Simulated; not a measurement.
# Timings for Sb2TeO5: PBE and r²SCAN

The system is a crystal of composition Sb2TeO5. A run at the r²SCAN level (16 atoms, 8×8×4 k mesh) needed 2.2 min, on 1 thread of an Intel Xeon 6975P-C (Granite Rapids). Every run below took under five minutes.

Cell: 16 atoms, space group Cmcm, edges of 7.174, 7.174 and 12.150 Å, angles of 90°, 90° and 146°, 21.88 Å³ per atom. Single points, run with an electronic-structure code. Settings: an 8×8×4 k mesh; no spin polarisation. Hardware for each run: 1 thread of an Intel Xeon 6975P-C (Granite Rapids).

| Method | Basis | Gap (eV) | Pressure (GPa) | Largest force (eV/Å) | Wall time | Notes |
| --- | --- | --- | --- | --- | --- | --- |
| PBE | PAW, 420 eV | 1.96 | – | – | 80 s | started from an earlier run; also analysis of states |
| r²SCAN | PAW, 500 eV | 2.23 | −3.5 | 0.601 | 2.2 min | also forces and stress |

No cost ratio is given, since the runs differ in settings. The forces show that the atoms are well away from equilibrium.

The r²SCAN run was launched with `dft run input.yaml --threads 1 --pin off --max-ram 2560MiB --backend cpu --events-out ev --progress --plain --runs-dir out`.

Each time is the wall time of a single run on a shared host, where other jobs can slow it. The program was a development build of December 2026, and later builds may differ in speed. Gaps are read on the k mesh, which can miss the band edges. Results belong to these settings; their convergence is not shown here.
